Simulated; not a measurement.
The cost of calculations on C6H3FGe

C6H3FGe (SMILES C#[C][Ge]([F])([C]#C)[C]#C) has 11 atoms, and is taken here as neutral and with spin multiplicity 1. A run at the CCSD(T)/def2-SVP level (145 basis functions) took 24 s, on 8 threads of an Arm Neoverse V1. Every run below took under a minute.

Neighbour distances: Ge–F 1.73 Å, Ge–C 1.88 Å, C–C 1.20 Å, C–H 1.07 Å. Single points, run with an electronic-structure code. Hardware for each run: 8 threads of an Arm Neoverse V1.

Method      Basis                       Energy (hartree)  Correlation energy (hartree)  HOMO–LUMO gap (eV)  Dipole (D)  Wall time  Notes
LDA         def2-TZVPP (307 functions)  −2401.32965       –                             4.98                –           2.2 s
revPBE-D4   def2-TZVPP (307 functions)  −2407.03038       –                             5.11                –           2.2 s
B97M-V      def2-TZVPP (307 functions)  −2406.84806       –                             5.52                –           8.5 s
r²SCAN-D4   def2-TZVPP (307 functions)  −2407.07318       –                             5.49                2.59        5.5 s      also forces
HSE06-D4    def2-TZVPP (307 functions)  −2406.60307       –                             6.40                –           4.1 s
PBE0-D4     def2-TZVPP (307 functions)  −2406.61975       –                             7.18                –           3.7 s
r²SCAN0-D4  def2-TZVPP (307 functions)  −2407.00774       –                             7.44                –           6.0 s
PBE-QIDH    def2-TZVPP (307 functions)  −2406.23982       –                             –                   –           8.0 s      16 frozen orbitals
MP2         def2-TZVPP (307 functions)  −2405.14128       −1.37869                      –                   –           6.0 s      16 frozen orbitals
RPA@PBE     def2-TZVPP (307 functions)  −2405.79023       −2.12077                      –                   –           7.0 s      16 frozen orbitals
CCSD(T)     def2-SVP (145 functions)    −2404.31273       −1.20950                      –                   –           24 s       16 frozen orbitals

On like hardware and at like settings, PBE-QIDH/def2-TZVPP took about 3.6 times as long as LDA/def2-TZVPP, MP2/def2-TZVPP about 2.7 times and RPA@PBE/def2-TZVPP about 3.1 times. No ratio to LDA/def2-TZVPP is drawn for r²SCAN-D4/def2-TZVPP or CCSD(T)/def2-SVP, since the runs differ in settings.

The CCSD(T)/def2-SVP run was launched with:
    dft run in.yaml --threads 8 --pin off --events-out ev --progress --plain --max-ram 18278MiB

Times are wall-clock times, each measured once on a host shared with other jobs, which makes it rough. The times of the program are those of a development build of December 2026. Unless noted, its times include a search for a lower state from other starts. Results belong to these settings; their convergence is not shown here.
